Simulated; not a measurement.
# Si4H4O at 2 levels of theory: results, times and hardware

Si4H4O has 9 atoms, and is taken here as neutral and with spin multiplicity 1. A run at the r²SCAN-D4/def2-SVP level (106 basis functions) finished in 1.1 s, on 2 threads of an Intel Xeon 6975P-C (Granite Rapids). Every run below took under ten seconds.

Neighbour distances: Si–Si 2.31 to 2.76 Å, Si–O 1.64 to 1.71 Å, Si–H 1.47 Å. Single points, computed with an electronic-structure code. Each one ran with 2 threads of an Intel Xeon 6975P-C (Granite Rapids).

| Method | Basis | Energy (hartree) | HOMO–LUMO gap (eV) | Wall time | Notes |
| --- | --- | --- | --- | --- | --- |
| r²SCAN-D4 | def2-SVP (106 functions) | −1234.98948 | 1.54 | 1.1 s | no search from other starts |
| HF | STO-3G (45 functions) | −1218.47874 | – | 0.26 s |  |

No cost ratio is given, since the runs differ in settings.

The r²SCAN-D4/def2-SVP run was launched with `dft run input.yaml --threads 2 --pin off --max-ram 4350MiB --events-out events.jsonl --progress --plain --runs-dir runs`.

Each time is the wall time of a single run on a host shared with other jobs, which makes it rough. The times of the program are those of a development build of December 2026. Unless noted, its times include a search for a lower state from other starts. Results belong to these settings; their convergence is not shown here.
